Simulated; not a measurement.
# CH5FNO2 at 4 levels of theory: results, times and hardware

CH5FNO2 (SMILES [NH3+]OC(O)F) has 10 atoms, and is taken here with a charge of +1 and with spin multiplicity 1. A run at the MP2/def2-TZVPP level (225 basis functions) needed 6.0 s, on 2 threads of an Arm Neoverse V1. Every run below took under ten seconds.

Neighbour distances include: C–F 1.35 Å, N–O 1.40 Å, C–O 1.36 to 1.43 Å, O–H 0.97 Å. Single points, computed with an electronic-structure code. Each run used 2 threads of an Arm Neoverse V1.
- PBE0 (def2-TZVPD, 239 functions; also forces): 6.9 s; energy −345.62646 hartree, HOMO–LUMO gap 9.48 eV
- MP2 (def2-TZVPP, 225 functions; 5 frozen orbitals): 6.0 s; energy −345.33708 hartree, correlation energy −1.09735 hartree
- CCSD(T) (def2-SVP, 95 functions; 5 frozen orbitals): 8.4 s; energy −344.73026 hartree, correlation energy −0.91350 hartree

No ratio to PBE0/def2-TZVPD is drawn for MP2/def2-TZVPP or CCSD(T)/def2-SVP, since the runs differ in settings.

Another geometry was used too. Neighbour distances include: C–F 1.37 Å, N–O 1.41 Å, C–O 1.35 to 1.40 Å, O–H 0.97 Å. Single point, computed with an electronic-structure code. Settings: def2-SVP (95 functions); no search from other starts. r²SCAN-D4 took 1.5 s on 2 threads of an Arm Neoverse V1. Result: energy −345.40131 hartree.

The MP2/def2-TZVPP run was launched with `dft run input.yaml --threads 2 --pin off --max-ram 4350MiB --events-out events.jsonl --progress --plain --runs-dir runs`.

Times are wall-clock times, each measured once on a shared host, where other jobs can slow it. The times of the program are those of a development build of December 2026. Unless noted, its times include a search for a lower state from other starts. Results belong to these settings; their convergence is not shown here.
